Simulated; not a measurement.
Timings for CH6BClSi2: PBE and PBE0

CH6BClSi2 (SMILES Cl[SiH]1CB[SiH2]1) has 11 atoms, and is taken here as neutral and with spin multiplicity 1. A geometry optimisation at the PBE0-D4/def2-TZVP level (209 basis functions) took 90 s, on 4 threads of an Arm Neoverse V2. Every run below took under five minutes.

Neighbour distances at the start include: Si–Cl 2.10 Å, Si–Si 2.37 Å, Si–C 1.92 Å, B–Si 2.06 Å. Geometry optimisation, computed with an electronic-structure code. Settings: def2-TZVP (209 functions). PBE0-D4 took 90 s on 4 threads of an Arm Neoverse V2. Result: energy −1105.35017 hartree, dipole 1.60 D.

Neighbour distances at the start include: Si–Cl 2.03 Å, Si–Si 2.15 Å, Si–C 1.86 Å, B–Si 1.94 Å. Geometry optimisation, computed with an electronic-structure code. Settings: def2-SVP (112 functions). PBE-D4 took 11 s on 4 threads of an Arm Neoverse V2. Result: energy −1104.79587 hartree, dipole 1.75 D.

The PBE0-D4/def2-TZVP run was launched with:
    dft run in.yaml --threads 4 --pin off --events-out ev --progress --plain --max-ram 10444MiB

Times are wall-clock times, each measured once on a shared host, where other jobs can slow it. The program was a development build of December 2026, and later builds may differ in speed. Unless noted, its times include a search for a lower state from other starts. Results belong to these settings; their convergence is not shown here.
